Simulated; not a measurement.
# The cost of calculations on C2H4MgO

C2H4MgO (SMILES C[C]1=[O+][MgH-]1) has 8 atoms, and is taken here as neutral and with spin multiplicity 1. A run at the CCSD(T)/def2-TZVP level (149 basis functions) needed 24 s, on 1 thread of an Intel Xeon 6975P-C (Granite Rapids). Every run below took under a minute.

Neighbour distances include: Mg–O 1.99 Å, Mg–C 2.03 Å, C–O 1.26 Å, C–C 1.51 Å. Single points, run with an electronic-structure code. Hardware for each run: 1 thread of an Intel Xeon 6975P-C (Granite Rapids).

| Method | Basis | Energy (hartree) | Wall time | Notes |
| --- | --- | --- | --- | --- |
| r²SCAN-D4 | def2-SVP (80 functions) | −353.58219 | 1.1 s | no search from other starts |
| HF | STO-3G (28 functions) | −348.05471 | 0.12 s |  |

No cost ratio is given, since the runs differ in settings.

Another geometry was used too. Neighbour distances include: Mg–O 2.06 Å, Mg–C 2.08 Å, C–O 1.26 Å, C–C 1.49 Å. Single point, run with an electronic-structure code. Settings: def2-TZVP (149 functions). CCSD(T) (4 frozen orbitals) took 24 s on 1 thread of an Intel Xeon 6975P-C (Granite Rapids). Result: energy −353.37702 hartree, correlation energy −0.80911 hartree.

The CCSD(T)/def2-TZVP run was launched with `dft run input.yaml --threads 1 --pin off --max-ram 2610MiB --events-out events.jsonl --progress --plain --runs-dir runs`.

Each time is the wall time of a single run on a shared host, where other jobs can slow it. The program was a development build of December 2026, and later builds may differ in speed. Unless noted, its times include a search for a lower state from other starts. Results belong to these settings; their convergence is not shown here.
